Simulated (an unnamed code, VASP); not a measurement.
# The cost of calculations on Hf8Zr9N8O15

The system is an interface cell of composition Hf8Zr9N8O15. A relaxation of the atoms at the r²SCAN+rVV10 level (40 atoms, 6×6×1 k mesh) finished in 88 s in the unnamed code, on one NVIDIA H100 GPU and 4 threads of an AMD EPYC 7R13 (Zen 3).

Starting cell: 40 atoms, edges of 6.220, 6.220 and 24.825 Å, angles of 90°, 90° and 120°. Relaxation of the atoms, computed with the unnamed code. Settings: plane waves to 500 eV with PAW (an earlier set); a 6×6×1 k mesh; no spin polarisation. r²SCAN+rVV10 took 88 s on one NVIDIA H100 GPU and 4 threads of an AMD EPYC 7R13 (Zen 3). Result: no gap.

Another structure of this composition: 40 atoms, edges of 6.266, 6.266 and 24.902 Å, angles of 90°, 90° and 120°. Single point with forces, stress and fields on a grid, computed with VASP 6.6.1. Settings: plane waves to 520 eV with PAW (Hf_pv, N, O, Zr_sv); a 4×4×1 k mesh; no spin polarisation; PBE. Result: no gap, largest force 0.152 eV/Å.

Times are wall-clock times, each measured once on a shared host, where other jobs can slow it. Other jobs may have used the GPU too. The unnamed code was a development build of December 2026, and later builds may differ in speed. Results belong to these settings; their convergence is not shown here.
